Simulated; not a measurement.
The cost of calculations on NaSiH2SF

NaSiH2SF has 6 atoms, and is taken here as neutral and with spin multiplicity 1. A run at the r²SCAN-D4/def2-SVP level (75 basis functions) finished in 2.9 s, on 1 thread of an Arm Neoverse V1. Every run below took under ten seconds.

Neighbour distances include: Si–S 2.26 Å, Na–S 2.90 Å, Na–Si 2.67 Å, Si–F 1.73 Å. Single points, run with an electronic-structure code. Hardware for each run: 1 thread of an Arm Neoverse V1.

Method     Basis                    Energy (hartree)  Wall time  Notes
r²SCAN-D4  def2-SVP (75 functions)  −950.62892        2.9 s      no search from other starts
HF         STO-3G (34 functions)    −937.87086        0.18 s

No cost ratio is given, since the runs differ in settings.

The r²SCAN-D4/def2-SVP run was launched with:
    dft run input.yaml --threads 1 --pin off --max-ram 2610MiB --events-out events.jsonl --progress --plain --runs-dir runs

Times are wall-clock times, each measured once on a shared host, where other jobs can slow it. The program was a development build of December 2026, and later builds may differ in speed. Unless noted, its times include a search for a lower state from other starts. Results belong to these settings; their convergence is not shown here.
